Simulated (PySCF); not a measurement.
# C3H8FNSi: results and run times by method

C3H8FNSi (SMILES N[SiH]1CCC1F) has 14 atoms, and is taken here as neutral and with spin multiplicity 1. An NMR calculation at the WP04/aug-cc-pVDZ level (214 basis functions) took 45 s in PySCF, on 1 thread of an Arm Neoverse N1. Every run below took under a minute.

Neighbour distances include: Si–N 1.72 Å, Si–C 1.91 to 1.94 Å, C–F 1.39 Å, C–C 1.54 Å. NMR calculations, run with PySCF 2.14.0 (with in-house routines). Settings: density fitting. Each one ran with 1 thread of an Arm Neoverse N1.

| Method | Basis | Mean C shielding (ppm) | Mean H shielding (ppm) | HOMO–LUMO gap (eV) | Wall time | Notes |
| --- | --- | --- | --- | --- | --- | --- |
| PBE | pcSseg-1 (149 functions) | 132.2 | 29.09 | 5.22 | 39 s | also fields on a grid |
| PBE0 | STO-3G (42 functions) | 194.4 | 31.94 | 10.05 | 4.8 s |  |
| WP04 | aug-cc-pVDZ (214 functions) | 139.6 | 29.78 | 6.65 | 45 s | also field gradients |

No ratio to PBE/pcSseg-1 is drawn for PBE0/STO-3G or WP04/aug-cc-pVDZ, since the runs differ in settings.

Each time is the wall time of a single run on a shared host, where other jobs can slow it. Results belong to these settings; their convergence is not shown here.
